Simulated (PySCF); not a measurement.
# C6H9AlFN: results and run times by method

C6H9AlFN (SMILES F[CH2][AlH2-][n+]1ccccc1) has 18 atoms, and is taken here as neutral and with spin multiplicity 1. An NMR calculation at the PBE0/pcSseg-1 level (205 basis functions) took 61 s in PySCF, on 1 thread of an Arm Neoverse N1. Every run below took under five minutes.

Neighbour distances include: Al–N 2.05 Å, Al–C 2.01 Å, C–F 1.40 Å, C–N 1.34 Å. NMR calculations, run with PySCF 2.14.0 (with in-house routines). Settings: pcSseg-1 (205 functions); density fitting. Each run used 1 thread of an Arm Neoverse N1.

| Method | Mean C shielding (ppm) | Mean H shielding (ppm) | HOMO–LUMO gap (eV) | Wall time | Notes |
| --- | --- | --- | --- | --- | --- |
| PBE0 | 50.1 | 24.61 | 5.32 | 61 s | continuum solvent, dimethylsulfoxide |
| mPW1PW91 | 50.6 | 24.80 | 4.23 | 57 s |  |

No ratio is drawn from the two times, since the runs differ in settings.

Times are wall-clock times, each measured once on a host shared with other jobs, which makes it rough. Results belong to these settings; their convergence is not shown here.
